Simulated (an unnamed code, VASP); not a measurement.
# La8Ga8O25: results and run times by method

The system is a supercell of composition La8Ga8O25. A run at the HSE06 level (41 atoms, 1×1×1 shifted k mesh) needed 21 s in the unnamed code, on one NVIDIA GB300 GPU and 8 threads of an Arm Neoverse V2.

Cell: 41 atoms, edges of 7.729 Å, angles of 90°, 11.26 Å³ per atom. Single point with forces, populations and analysis of states, run with the unnamed code. Settings: plane waves to 420 eV with PAW; a 1×1×1 shifted k mesh; no spin polarisation; symmetry off. HSE06 took 21 s on one NVIDIA GB300 GPU and 8 threads of an Arm Neoverse V2. Result: gap 6.46 eV, largest force 1.006 eV/Å.

The forces show that the atoms are well away from equilibrium.

The cell is the same as above. Single point with forces, stress and fields on a grid, run with VASP 6.6.1. Settings: plane waves to 520 eV with PAW (Ga_d, La, O); a 1×1×1 shifted k mesh; no spin polarisation; symmetry off. PBEsol result: gap 4.44 eV, pressure 8.1 GPa, largest force 0.269 eV/Å.

The HSE06 run was launched with `dft run in.yaml --threads 8 --pin off --max-ram 118750MiB --runs-dir r --events-out ev --progress --plain --backend cuda --devices 0,`.

Times are wall-clock times, each measured once on a host shared with other jobs, which makes it rough. Other jobs may have used the GPU too. The times of the unnamed code are those of a development build of December 2026. Gaps lie between the cell's highest filled and lowest empty level on the k mesh. The 1×1×1 mesh is coarse, and a denser one would cost more. Results belong to these settings; their convergence is not shown here.
